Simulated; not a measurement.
The cost of calculations on C4H14Ge2N2

C4H14Ge2N2 has 22 atoms, and is taken here as neutral and with spin multiplicity 1. A run at the MP2/def2-TZVP level (366 basis functions) needed 19 s, on 4 threads of an Arm Neoverse V1, building on an earlier run.

Neighbour distances include: Ge–Ge 2.73 Å, Ge–N 1.88 Å, Ge–C 1.97 Å, N–H 1.03 Å. Single points, run with an electronic-structure code. Settings: no search from other starts. Hardware for each run: 4 threads of an Arm Neoverse V1.

Method     Basis                      Energy (hartree)  Correlation energy (hartree)  HOMO–LUMO gap (eV)  Wall time  Notes
BLYP-D4    def2-TZVP (366 functions)  −4424.55253       –                             4.64                7.0 s      started from an earlier run
PBE-D4     def2-TZVP (366 functions)  −4423.56997       –                             4.77                8.5 s      started from an earlier run; also forces
r²SCAN-D4  def2-TZVP (366 functions)  −4424.37411       –                             5.46                13 s       started from an earlier run
HF         6-31G (136 functions)      −4418.54611       –                             13.33               1.9 s
B3LYP-D4   6-31G (136 functions)      −4423.80743       –                             6.45                3.8 s
PBE0-D4    def2-TZVP (366 functions)  −4423.71439       –                             6.85                15 s       started from an earlier run
ωB97X-V    def2-TZVP (366 functions)  −4424.09296       –                             10.98               34 s       started from an earlier run
MP2        def2-TZVP (366 functions)  −4421.03843       −1.60908                      –                   19 s       24 frozen orbitals; started from an earlier run

On like hardware and at like settings, B3LYP-D4/6-31G took about 2.0 times as long as HF/6-31G. No ratio to HF/6-31G is drawn for PBE0-D4/def2-TZVP, ωB97X-V/def2-TZVP or MP2/def2-TZVP, since the runs differ in settings.

The MP2/def2-TZVP run was launched with:
    dft run in.yaml --threads 4 --pin off --events-out ev --progress --plain --max-ram 6963MiB

Times are wall-clock times, each measured once on a host shared with other jobs, which makes it rough. The times of the program are those of a development build of December 2026. Results belong to these settings; their convergence is not shown here.
